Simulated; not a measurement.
Timings for CH9InOSSi2: LDA, CCSD(T) and more

CH9InOSSi2 has 15 atoms, and is taken here as neutral and with spin multiplicity 1. A run at the CCSD(T)/def2-TZVPP level (364 basis functions) took 19 s, on one NVIDIA H100 GPU and 2 threads of an AMD EPYC 7R13 (Zen 3). Every run below took under a minute.

Neighbour distances include: In–S 2.47 Å, In–O 2.46 Å, Si–Si 2.34 Å, Si–O 1.69 Å. Single points, computed with an electronic-structure code. Settings: core potential. Each run used one NVIDIA H100 GPU and 2 threads of an AMD EPYC 7R13 (Zen 3).

Method     Basis                       Energy (hartree)  Correlation energy (hartree)  HOMO–LUMO gap (eV)  Dipole (D)  Wall time  Notes
LDA        def2-TZVPP (364 functions)  −1281.19836       –                             3.25                –           3.2 s
revPBE-D4  def2-TZVPP (364 functions)  −1286.01770       –                             3.49                –           4.3 s
B97M-V     def2-TZVPP (364 functions)  −1285.90127       –                             3.80                –           4.8 s
r²SCAN-D4  def2-TZVPP (364 functions)  −1286.09580       –                             3.92                1.35        6.0 s      also forces
HSE06-D4   def2-TZVPP (364 functions)  −1285.62969       –                             4.56                –           6.0 s
LC-ωPBE    def2-TZVPP (364 functions)  −1285.82884       –                             9.88                –           3.8 s
PBE0-D4    def2-TZVPP (364 functions)  −1285.65914       –                             5.32                –           4.3 s
PBE-QIDH   def2-TZVPP (364 functions)  −1285.17103       –                             –                   –           7.0 s      21 frozen orbitals
MP2        def2-QZVPP (676 functions)  −1284.11044       −1.38906                      –                   –           7.0 s      21 frozen orbitals
RPA@PBE    def2-TZVPP (364 functions)  −1284.47513       −1.89112                      –                   –           6.5 s      21 frozen orbitals
CCSD(T)    def2-TZVPP (364 functions)  −1283.93211       −1.24686                      –                   –           19 s       21 frozen orbitals

No ratio to LDA/def2-TZVPP is drawn for the higher levels, because of different settings or a GPU on a shared host.

The CCSD(T)/def2-TZVPP run was launched with:
    dft run in.yaml --threads 2 --pin off --events-out ev --progress --plain --max-ram 32768MiB --backend cuda --devices 0, --max-vram 18GiB

Times are wall-clock times, each measured once on a shared host, where other jobs can slow it. Other jobs may have used the GPU too. The program was a development build of December 2026, and later builds may differ in speed. Unless noted, its times include a search for a lower state from other starts. Results belong to these settings; their convergence is not shown here.
